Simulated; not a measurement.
# C3H3F3S: results and run times by method

C3H3F3S (SMILES FCSC=C(F)F) has 10 atoms, and is taken here as neutral and with spin multiplicity 1. A run at the r²SCAN-D4/def2-SVP level (117 basis functions) needed 1.6 s, on 2 threads of an Intel Xeon Platinum 8488C (Sapphire Rapids).

Neighbour distances: C–S 1.76 to 1.82 Å, C–F 1.32 to 1.36 Å, C–C 1.32 Å, C–H 1.08 to 1.09 Å. Single points, run with an electronic-structure code. Hardware for each run: 2 threads of an Intel Xeon Platinum 8488C (Sapphire Rapids).

| Method | Basis | Energy (hartree) | Wall time | Notes |
| --- | --- | --- | --- | --- |
| r²SCAN-D4 | def2-SVP (117 functions) | −813.13291 | 1.6 s | no search from other starts |
| HF | STO-3G (42 functions) | −801.20976 | 0.26 s |  |

No cost ratio is given, since the runs differ in settings.

The r²SCAN-D4/def2-SVP run was launched with `dft run input.yaml --threads 2 --pin off --max-ram 4350MiB --events-out events.jsonl --progress --plain --runs-dir runs`.

Each time is the wall time of a single run on a shared host, where other jobs can slow it. The program was a development build of December 2026, and later builds may differ in speed. Unless noted, its times include a search for a lower state from other starts. The results hold for the settings shown, and need not be converged.
